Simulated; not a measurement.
# HfAlH2O3I3 at 10 levels of theory: results, times and hardware

HfAlH2O3I3 has 10 atoms, and is taken here as neutral and with spin multiplicity 1. A run at the CCSD(T)/def2-TZVPP level took 27 s, on one NVIDIA H100 GPU and 4 threads of an AMD EPYC 7R13 (Zen 3). Every run below took under a minute.

Neighbour distances include: Hf–I 2.71 Å, Hf–Al 3.60 Å, Hf–O 1.88 Å, Al–O 1.68 to 1.73 Å. Single points, run with an electronic-structure code. Settings: def2-TZVPP; core potential. Each one ran with one NVIDIA H100 GPU and 4 threads of an AMD EPYC 7R13 (Zen 3).

| Method | Energy (hartree) | Dipole (D) | Wall time | Notes |
| --- | --- | --- | --- | --- |
| LDA | −1407.04501 | 2.69 | 4.9 s | also forces |
| PBE-D4 | −1410.66961 | 2.69 | 7.1 s | also forces |
| B97M-V | −1410.88144 | 2.61 | 7.6 s | also forces |
| r²SCAN-D4 | −1411.29889 | 2.71 | 4.9 s | also forces |
| B3LYP-D4 | −1411.39268 | 2.64 | 4.7 s | also forces |
| PBE0-D4 | −1410.73283 | 2.65 | 4.7 s | also forces |
| ωB97M-V | −1410.84919 | 2.75 | 5.7 s | also forces |
| PBE-QIDH | −1410.08015 | – | 4.3 s |  |
| MP2 | −1408.35035 | – | 3.1 s |  |
| CCSD(T) | −1408.32476 | – | 27 s |  |

No ratio to PBE-D4 is drawn for the higher levels, because of different settings or a GPU on a shared host.

Each time is the wall time of a single run on a shared host, where other jobs can slow it. Other jobs may have used the GPU too. The times of the program are those of a development build of December 2026. Unless noted, its times include a search for a lower state from other starts. The results hold for the settings shown, and need not be converged.
